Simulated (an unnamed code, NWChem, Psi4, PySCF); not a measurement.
# The cost of calculations on CH2I2

CH2I2 (SMILES ICI) has 5 atoms, and is taken here as neutral and with spin multiplicity 3, which need not be its ground state. A run at the CCSD(T)/def2-SVP level (76 basis functions) took 2.1 min in the unnamed code, on 1 thread of an Arm Neoverse V1.

Neighbour distances: C–I 2.12 Å, C–H 1.08 Å. Single points, run with the unnamed code. Settings: def2-SVP (76 functions); unrestricted; core potential. Hardware for each run: 1 thread of an Arm Neoverse V1.

| Method | Energy (hartree) | Correlation energy (hartree) | Wall time | Notes |
| --- | --- | --- | --- | --- |
| PBE | −634.45665 | – | 22 s |  |
| SVWN5 | −633.34133 | – | 11 s |  |
| r²SCAN | −634.73787 | – | 53 s |  |
| HF | −632.14598 | – | 16 s |  |
| B3LYP | −634.71717 | – | 36 s |  |
| HSE06 | −634.50018 | – | 46 s |  |
| PBE0 | −634.50458 | – | 35 s |  |
| PBE-QIDH | −633.89796 | – | 41 s | 9 frozen orbitals |
| MP2 | −632.51317 | −0.36719 | 18 s | 9 frozen orbitals |
| RPA@PBE | −632.73159 | −0.62966 | 39 s | 9 frozen orbitals |
| CCSD(T) | −632.55501 | −0.40903 | 2.1 min | 9 frozen orbitals |

No ratio to PBE is drawn for the higher levels, because of different settings or searches for a lower state. MP2 gives 90 % of the correlation energy of CCSD(T).

The geometry is the same as above. Single points, computed with Psi4 1.11. Settings: def2-SVP (76 functions); unrestricted; core potential.

| Method | Energy (hartree) | Correlation energy (hartree) | Dipole (D) | Hardware | Notes |
| --- | --- | --- | --- | --- | --- |
| BLYP | −634.39936 | – | 0.93 | 1 thread, Intel Xeon Platinum 8488C (Sapphire Rapids) | also forces |
| r²SCAN | −634.73739 | – | 1.12 | 1 thread, Intel Xeon Platinum 8488C (Sapphire Rapids) | also forces |
| B3LYP | −634.71717 | – | 1.05 | 1 thread, Intel Xeon Platinum 8488C (Sapphire Rapids) | also forces |
| DSD-PBEP86 | −633.44642 | – | – | 1 thread, Intel Xeon 6975P-C (Granite Rapids) | 9 frozen orbitals; density fitting for correlation |
| MP3 | −632.53571 | −0.38973 | – | 1 thread, Intel Xeon 6975P-C (Granite Rapids) | 9 frozen orbitals |
| CCSD | −632.54277 | −0.39679 | – | 1 thread, Intel Xeon 6975P-C (Granite Rapids) | 9 frozen orbitals |

The geometry is the same as above. Single points, run with NWChem 7.3.0. Settings: def2-SVP (76 functions); unrestricted; core potential.

| Method | Energy (hartree) | Correlation energy (hartree) | Dipole (D) | Hardware | Notes |
| --- | --- | --- | --- | --- | --- |
| PBE | −634.45665 | – | 0.96 | 1 thread, AMD EPYC 9R14 (Zen 4) |  |
| r²SCAN | −634.73787 | – | 1.12 | 1 thread, AMD EPYC 9R14 (Zen 4) |  |
| B3LYP | −634.71717 | – | 1.05 | 1 thread, AMD EPYC 9R14 (Zen 4) |  |
| B2PLYP | −633.90906 | – | – | 1 thread, Intel Xeon Platinum 8488C (Sapphire Rapids) | 9 frozen orbitals |
| MP2 | −632.51317 | −0.36719 | – | 1 thread, Intel Xeon 6975P-C (Granite Rapids) | 9 frozen orbitals |
| MP3 | −632.53571 | −0.38973 | – | 1 thread, Intel Xeon Platinum 8488C (Sapphire Rapids) | 9 frozen orbitals |
| CCSD | −632.54277 | −0.39679 | – | 1 thread, AMD EPYC 9R45 (Zen 5) | 9 frozen orbitals |

MP2 gives 93 % of the correlation energy of CCSD.

The geometry is the same as above. Single points, run with PySCF 2.14.0. Settings: def2-SVP (76 functions); unrestricted; core potential.

| Method | Energy (hartree) | Correlation energy (hartree) | Dipole (D) | Hardware | Notes |
| --- | --- | --- | --- | --- | --- |
| r²SCAN | −634.73787 | – | 1.12 | 1 thread, Arm Neoverse V1 |  |
| B3LYP | −634.71717 | – | 1.05 | 1 thread, Arm Neoverse V2 |  |
| B2PLYP | −633.90906 | – | – | 1 thread, Arm Neoverse V2 | 9 frozen orbitals |
| CCSD(T) | −632.55736 | −0.42550 | – | 1 thread, Arm Neoverse V1 | 9 frozen orbitals |

The CCSD(T) (unnamed code) run was launched with `dft run job.yaml --threads 1 --pin off --max-ram 3480MiB --events-out events.jsonl --progress --plain --runs-dir runs`.

Each time is the wall time of a single run on a shared host, where other jobs can slow it. The unnamed code was a development build of December 2026, and later builds may differ in speed. Unless noted, its times include a search for a lower state from other starts. Results belong to these settings; their convergence is not shown here.
